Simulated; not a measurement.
# The cost of calculations on CH6BN

CH6BN (SMILES [BH2-]1C[NH2+]1) has 9 atoms, and is taken here as neutral and with spin multiplicity 1. A run at the CCSD(T)/def2-TZVP level (129 basis functions) needed 16 s, on 1 thread of an Arm Neoverse V1. Every run below took under a minute.

Neighbour distances include: C–N 1.48 Å, B–N 1.58 Å, B–C 1.56 Å, N–H 1.01 Å. Single points, run with an electronic-structure code. Each one ran with 1 thread of an Arm Neoverse V1.

| Method | Basis | Energy (hartree) | Wall time | Notes |
| --- | --- | --- | --- | --- |
| r²SCAN-D4 | def2-SVP (72 functions) | −121.12830 | 1.7 s | no search from other starts |
| HF | STO-3G (21 functions) | −118.99825 | 0.10 s |  |

No cost ratio is given, since the runs differ in settings.

Another geometry was used too. Neighbour distances include: C–N 1.51 Å, B–N 1.63 Å, B–C 1.57 Å, N–H 1.01 Å. Single point, computed with an electronic-structure code. Settings: def2-TZVP (129 functions). CCSD(T) (3 frozen orbitals) took 16 s on 1 thread of an Arm Neoverse V1. Result: energy −121.06266 hartree, correlation energy −0.54764 hartree.

The CCSD(T)/def2-TZVP run was launched with `dft run input.yaml --threads 1 --pin off --max-ram 2610MiB --events-out events.jsonl --progress --plain --runs-dir runs`.

Each time is the wall time of a single run on a host shared with other jobs, which makes it rough. The program was a development build of December 2026, and later builds may differ in speed. Unless noted, its times include a search for a lower state from other starts. The results hold for the settings shown, and need not be converged.
